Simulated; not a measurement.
# Si5Te3: results and run times by method

Si5Te3 has 8 atoms, and is taken here with a charge of −1 and with spin multiplicity 2. A run at the B2PLYP/def2-TZVPD level (392 basis functions) finished in 2.1 min, on 4 threads of an Arm Neoverse V1, building on an earlier run. Every run below took under five minutes.

Neighbour distances: Si–Te 2.63 to 2.82 Å, Si–Si 2.36 to 2.63 Å. Single points, run with an electronic-structure code. Settings: def2-TZVPD (392 functions); unrestricted; no search from other starts; core potential. Hardware for each run: 4 threads of an Arm Neoverse V1.

| Method | Energy (hartree) | Wall time | Notes |
| --- | --- | --- | --- |
| PBE-D4 | −2251.08609 | 35 s | started from an earlier run |
| PBE0-D4 | −2251.23675 | 85 s |  |
| B2PLYP | −2250.62714 | 2.1 min | 37 frozen orbitals; started from an earlier run |

No ratio to PBE-D4 is drawn for PBE0-D4 or B2PLYP, because of different settings or a start from an earlier run. The highest filled level lies above zero in at least one run, where the extra charge is then held only by the finite basis.

The B2PLYP run was launched with `dft run in.yaml --threads 4 --pin off --events-out ev --progress --plain --max-ram 8704MiB`.

Each time is the wall time of a single run on a shared host, where other jobs can slow it. The program was a development build of December 2026, and later builds may differ in speed. Results belong to these settings; their convergence is not shown here.
